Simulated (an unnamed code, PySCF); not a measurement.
# La3: results and run times by method

La3 has 3 atoms, and is taken here with a charge of −1 and with spin multiplicity 3, which need not be its ground state. A run at the RPA@PBE/def2-TZVPD level (129 basis functions) took 6.0 s in the unnamed code, on 4 threads of an Intel Xeon at 2.6 GHz, building on an earlier run.

Neighbour distances: La–La 3.26 Å. Single points, run with the unnamed code. Settings: def2-TZVPD (129 functions); unrestricted; core potential; started from an earlier run. Each one ran with 4 threads of an Intel Xeon at 2.6 GHz.

| Method | Energy (hartree) | Correlation energy (hartree) | Wall time | Notes |
| --- | --- | --- | --- | --- |
| PBE-D4 | −94.68912 | – | 4.4 min |  |
| r²SCAN-D4 | −94.65770 | – | 50 s | no search from other starts |
| BHLYP-D4 | −94.33068 | – | 29 s | no search from other starts |
| CAM-B3LYP-D4 | −94.43846 | – | 29 s | no search from other starts |
| HSE06-D4 | −94.60059 | – | 17 s | no search from other starts |
| PBE-QIDH | −94.34407 | – | 51 s | no frozen orbitals; no search from other starts |
| RPA@PBE | −94.26098 | −1.07378 | 6.0 s | no frozen orbitals; no search from other starts |

No ratio to PBE-D4 is drawn for the higher levels, since the runs differ in settings. The highest filled level lies above zero in at least one run, where the extra charge is then held only by the finite basis. ⟨S²⟩ of the unrestricted determinant reaches 4.50, against 2.00 for a pure spin state.

Another geometry was used too. Neighbour distances: La–La 3.17 to 3.48 Å. Single points with forces, run with PySCF 2.14.0. Settings: La def2-SVP with ECP46 (96 functions); unrestricted; density fitting; started from an earlier run. Hardware for each run: 2 threads of an Arm Neoverse V2.

| Method | Energy (hartree) |
| --- | --- |
| TPSS | −94.63315 |
| HF | −93.27648 |
| PBE0 | −94.58934 |

No ratio to TPSS is drawn for PBE0, because of a start from an earlier run. The highest filled level lies above zero in at least one run, where the extra charge is then held only by the finite basis. ⟨S²⟩ of the unrestricted determinant reaches 4.93, against 2.00 for a pure spin state.

The RPA@PBE/def2-TZVPD run was launched with `dft run in.yaml --threads 4 --pin off --events-out ev --progress --plain --max-ram 3916MiB`.

Each time is the wall time of a single run on a host shared with other jobs, which makes it rough. The unnamed code was a development build of December 2026, and later builds may differ in speed. Unless noted, its times include a search for a lower state from other starts. Results belong to these settings; their convergence is not shown here.
